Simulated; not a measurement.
# Timings for C2H3Si: PBE, CCSD(T) and more

C2H3Si has 6 atoms, and is taken here with a charge of +1 and with spin multiplicity 1. A run at the CCSD(T)/def2-TZVPP level (146 basis functions) needed 15 s, on 2 threads of an Arm Neoverse N1. Every run below took under a minute.

Neighbour distances: Si–C 1.82 to 1.95 Å, C–C 1.38 Å, Si–H 1.50 Å, C–H 1.10 to 1.15 Å. Single points, run with an electronic-structure code. Settings: def2-TZVPP (146 functions). Hardware for each run: 2 threads of an Arm Neoverse N1.
- PBE-D4: 2.0 s; energy −366.80531 hartree
- r²SCAN-D4: 4.3 s; energy −366.97237 hartree
- B3LYP-D4: 2.5 s; energy −367.07293 hartree
- PBE0-D4: 2.3 s; energy −366.82724 hartree, HOMO–LUMO gap 4.41 eV
- ωB97M-V: 9.0 s; energy −366.99087 hartree
- CCSD(T) (7 frozen orbitals): 15 s; energy −366.42402 hartree, correlation energy −0.46626 hartree

With matching settings and hardware, r²SCAN-D4 took about 2.1 times as long as PBE-D4, ωB97M-V about 4.5 times and CCSD(T) about 7.5 times.

The CCSD(T) run was launched with `dft run in.yaml --threads 2 --pin off --events-out ev --progress --plain --max-ram 4352MiB`.

Times are wall-clock times, each measured once on a shared host, where other jobs can slow it. The times of the program are those of a development build of December 2026. Unless noted, its times include a search for a lower state from other starts. The results hold for the settings shown, and need not be converged.
